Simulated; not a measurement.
# YAgTe2 at 2 levels of theory: results, times and hardware

The system is a crystal of composition YAgTe2. A relaxation of cell and atoms at the r²SCAN+rVV10 level (8 atoms, 6×6×6 k mesh) needed 2.6 min, on 2 threads of an AMD EPYC 7R13 (Zen 3). Every run below took under ten minutes.

Starting cell: 8 atoms, space group I4_1/amd, edges of 7.448 Å, angles of 132.1°, 132.1° and 70°, 27.84 Å³ per atom. Relaxation of cell and atoms, computed with an electronic-structure code. Settings: plane waves to 500 eV with PAW; a 6×6×6 k mesh; no spin polarisation. r²SCAN+rVV10 took 2.6 min on 2 threads of an AMD EPYC 7R13 (Zen 3). Result: relaxed volume 28.89 Å³/atom, gap 0.53 eV.

Starting cell: 16 atoms, space group P1, edges of 7.347, 14.900 and 7.391 Å, angles of 132.3°, 131.2° and 70.8°, 27.56 Å³ per atom. Relaxation of cell and atoms, run with an electronic-structure code. Further output: fields on a grid. Settings: plane waves to 420 eV with PAW; a 4×4×4 k mesh; no spin polarisation. PBEsol took 5.3 min on one NVIDIA H100 GPU and 2 threads of an AMD EPYC 7R13 (Zen 3). Result: relaxed volume 28.68 Å³/atom, gap 0.39 eV.

The r²SCAN+rVV10 run was launched with `dft run input.yaml --threads 2 --pin off --max-ram 29491MiB --backend cpu --events-out ev --progress --plain --runs-dir out`.

Times are wall-clock times, each measured once on a host shared with other jobs, which makes it rough. Other jobs may have used the GPU too. The times of the program are those of a development build of December 2026. Gaps are read on the k mesh, which can miss the band edges. The results hold for the settings shown, and need not be converged.
